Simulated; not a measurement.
# What r²SCAN and B3LYP cost for GeH2Cl2F2

GeH2Cl2F2 has 7 atoms, and is taken here as neutral and with spin multiplicity 1. A geometry optimisation at the B3LYP/def2-SVP level (106 basis functions) finished in 25 s, on 2 threads of an Arm Neoverse V1.

Neighbour distances at the start: Ge–Cl 2.14 Å, Ge–F 1.71 to 1.72 Å, Ge–H 1.52 Å, Cl–H 1.33 Å. No bond of normal length joins GeHClF2 and HCl, which come within 2.12 Å. Geometry optimisation, run with an electronic-structure code. Settings: def2-SVP (106 functions). B3LYP took 25 s on 2 threads of an Arm Neoverse V1. Result: energy −3197.76983 hartree, dipole 1.93 D.

Neighbour distances at the start: Ge–Cl 2.12 Å, Ge–F 1.72 Å, Ge–H 1.54 Å, Cl–H 1.33 Å. No bond of normal length joins GeHClF2 and HCl, which come within 1.87 Å. Geometry optimisation, run with an electronic-structure code. Settings: def2-SVP (106 functions). r²SCAN-D4 took 56 s on 4 threads of an Arm Neoverse V2. Result: energy −3197.55807 hartree, dipole 1.19 D.

The B3LYP run was launched with `dft run input.yaml --threads 2 --pin off --max-ram 3072MiB --backend cpu --events-out ev --progress --plain --runs-dir out`.

Each time is the wall time of a single run on a host shared with other jobs, which makes it rough. The times of the program are those of a development build of December 2026. Unless noted, its times include a search for a lower state from other starts. The results hold for the settings shown, and need not be converged.
